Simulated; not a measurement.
# SnSiHClF2 at 3 levels of theory: results, times and hardware

SnSiHClF2 (SMILES F[SiH](F)[Sn][Cl]) has 6 atoms, and is taken here as neutral and with spin multiplicity 3, which need not be its ground state. A run at the PBE0/def2-TZVPD level (234 basis functions) needed 14 s, on 1 thread of an Intel Xeon 6975P-C (Granite Rapids). Every run below took under a minute.

Neighbour distances: Sn–Cl 2.38 Å, Sn–Si 2.65 Å, Si–F 1.60 Å, Si–H 1.45 Å. Single points, run with an electronic-structure code. Settings: unrestricted. Each one ran with 1 thread of an Intel Xeon 6975P-C (Granite Rapids).

| Method | Basis | Energy (hartree) | Wall time | Notes |
| --- | --- | --- | --- | --- |
| r²SCAN-D4 | def2-SVP (95 functions) | −1163.93814 | 3.3 s | no search from other starts; core potential |
| HF | STO-3G (56 functions) | −6900.21661 | 1.2 s |  |

No cost ratio is given, since the runs differ in settings.

Another geometry was used too. Neighbour distances: Sn–Cl 2.41 Å, Sn–Si 2.68 Å, Si–F 1.63 Å, Si–H 1.49 Å. Single point, run with an electronic-structure code. Settings: def2-TZVPD (234 functions); unrestricted; core potential. PBE0 took 14 s on 1 thread of an Intel Xeon 6975P-C (Granite Rapids). Result: energy −1164.06936 hartree.

The PBE0/def2-TZVPD run was launched with `dft run input.yaml --threads 1 --pin off --max-ram 2610MiB --events-out events.jsonl --progress --plain --runs-dir runs`.

Each time is the wall time of a single run on a shared host, where other jobs can slow it. The program was a development build of December 2026, and later builds may differ in speed. Unless noted, its times include a search for a lower state from other starts. Results belong to these settings; their convergence is not shown here.
